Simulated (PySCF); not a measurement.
# How long does PBE0 take for SiH4SeO2?

SiH4SeO2 (SMILES O[SiH](O)[SeH]) has 8 atoms, and is taken here as neutral and with spin multiplicity 1. An NMR calculation at the PBE0/pcSseg-1 level (119 basis functions) finished in 9.7 s in PySCF, on 1 thread of an Arm Neoverse V2. Every run below took under a minute.

Neighbour distances include: Si–Se 2.30 Å, Si–O 1.61 to 1.62 Å, Se–H 1.43 Å, Si–H 1.45 Å. NMR calculations, computed with PySCF 2.14.0 (with in-house routines). Settings: density fitting. Each run used 1 thread of an Arm Neoverse V2.
- HCTH407 (pcSseg-1, 119 functions; also field gradients): 10 s; mean H shielding 29.14 ppm, HOMO–LUMO gap 5.21 eV
- PBE0 (pcSseg-1, 119 functions; also field gradients and fields on a grid): 9.7 s; mean H shielding 29.09 ppm, HOMO–LUMO gap 7.30 eV
- mPW1PW91 (6-31G, 66 functions): 3.2 s; mean H shielding 30.98 ppm, HOMO–LUMO gap 7.59 eV

No ratio to HCTH407/pcSseg-1 is drawn for PBE0/pcSseg-1 or mPW1PW91/6-31G, since the runs differ in settings.

Each time is the wall time of a single run on a host shared with other jobs, which makes it rough. Results belong to these settings; their convergence is not shown here.
